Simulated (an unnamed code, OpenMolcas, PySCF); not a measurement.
# What PBE and CCSD(T) cost for BH3F

BH3F has 5 atoms, and is taken here as neutral and with spin multiplicity 2.

Neighbour distances: B–F 1.45 Å, B–H 1.23 Å. Single points, run with OpenMolcas 26.06. Settings: STO-3G (13 functions). Hardware for each run: 1 thread of an Arm Neoverse V1.

| Method | Energy (hartree) | Dipole (D) | Wall time | Notes |
| --- | --- | --- | --- | --- |
| PBE | −124.51749 | 1.74 | 9.3 s | unrestricted |
| SVWN5 | −123.68618 | 1.73 | 7.2 s | unrestricted |
| r²SCAN | −124.61589 | 1.11 | 12 s | unrestricted |
| HF | −124.06873 | 2.68 | 3.3 s | unrestricted |
| B3LYP | −124.66075 | 1.20 | 8.7 s | unrestricted |
| M06-2X | −124.64437 | 1.24 | 13 s | unrestricted |
| PBE0 | −124.53731 | 1.21 | 8.4 s | unrestricted |
| CCSD(T) | −124.15465 | – | 4.2 s | 2 frozen orbitals; restricted open-shell |

On like hardware and at like settings, r²SCAN took about 1.3 times as long as PBE, and PBE0 about 0.90 times. A ratio under one can come from fewer iterations or a quieter host. No ratio to PBE is drawn for CCSD(T), since the runs differ in settings.

Another geometry was used too. Neighbour distances: B–F 1.46 Å, B–H 1.26 Å. Single points, computed with PySCF 2.14.0 (with in-house routines). Settings: unrestricted. Each run used 1 thread of an Arm Neoverse V1.

| Method | Basis | Energy (hartree) | Correlation energy (hartree) | Dipole (D) | Notes |
| --- | --- | --- | --- | --- | --- |
| HF | jun-cc-pV(T+d)Z (120 functions) | −125.80740 | – | 2.46 | density fitting |
| B3LYP-D3(BJ) | ma-def2-TZVP (88 functions) | −126.47463 | – | 1.55 | density fitting |
| MP2 | jun-cc-pV(T+d)Z (120 functions) | −126.19228 | −0.38485 | – | 2 frozen orbitals |
| CCSD(T) | jun-cc-pV(T+d)Z (120 functions) | −126.22495 | −0.41753 | – | 2 frozen orbitals |

MP2/jun-cc-pV(T+d)Z gives 92 % of the correlation energy of CCSD(T)/jun-cc-pV(T+d)Z.

Another geometry was used too. Neighbour distances: B–F 1.46 Å, B–H 1.25 Å. Single points, computed with the unnamed code. Settings: unrestricted. Hardware for each run: 4 threads of an Arm Neoverse V2.

| Method | Basis | Energy (hartree) | Correlation energy (hartree) | Notes |
| --- | --- | --- | --- | --- |
| PBE-D4 | def2-TZVPD (104 functions) | −126.32588 | – | no search from other starts; started from an earlier run |
| r²SCAN-D4 | def2-TZVPD (104 functions) | −126.40370 | – | no search from other starts; started from an earlier run |
| PBE0-D4 | def2-TZVPD (104 functions) | −126.32358 | – |  |
| CCSD(T) | def2-TZVPPD (128 functions) | −126.22892 | −0.41415 | 2 frozen orbitals; no search from other starts; started from an earlier run |

No ratio to PBE-D4/def2-TZVPD is drawn for r²SCAN-D4/def2-TZVPD, PBE0-D4/def2-TZVPD or CCSD(T)/def2-TZVPPD, because of different settings or a start from an earlier run.

The CCSD(T)/def2-TZVPPD run was launched with `dft run in.yaml --threads 4 --pin off --events-out ev --progress --plain --max-ram 3916MiB`.

Times are wall-clock times, each measured once on a host shared with other jobs, which makes it rough. The results hold for the settings shown, and need not be converged.
